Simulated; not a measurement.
# MgMn2P2O8F2: results and run times by method

The system is a periodic cell of composition MgMn2P2O8F2. A run at the r²SCAN level (15 atoms, 4×4×3 k mesh) needed 16 min, on 1 thread of an Arm Neoverse N1.

Cell: 15 atoms, space group P1, edges of 5.232, 5.473 and 7.318 Å, angles of 106.1°, 107.6° and 97.5°, 12.44 Å³ per atom. Single points with forces, stress, populations and field gradients, run with an electronic-structure code. Settings: a 4×4×3 k mesh; spin-polarised. Each run used 1 thread of an Arm Neoverse N1.
- PBE (plane waves to 420 eV with PAW): 5.4 min; gap 0.58 eV, pressure −1.5 GPa, largest force 0.712 eV/Å, net moment 0.00 μB
- r²SCAN (plane waves to 500 eV with PAW): 16 min; gap 0.78 eV, pressure −6.4 GPa, largest force 0.521 eV/Å, net moment 8.00 μB

No cost ratio is given, since the runs differ in settings. The forces show that the atoms are well away from equilibrium.

The r²SCAN run was launched with `dft run input.yaml --threads 1 --pin off --max-ram 3072MiB --backend cpu --events-out ev --progress --plain --runs-dir out`.

Each time is the wall time of a single run on a shared host, where other jobs can slow it. The program was a development build of December 2026, and later builds may differ in speed. With spin, its times can include a search for a lower state. Gaps are read on the k mesh, which can miss the band edges. The results hold for the settings shown, and need not be converged.
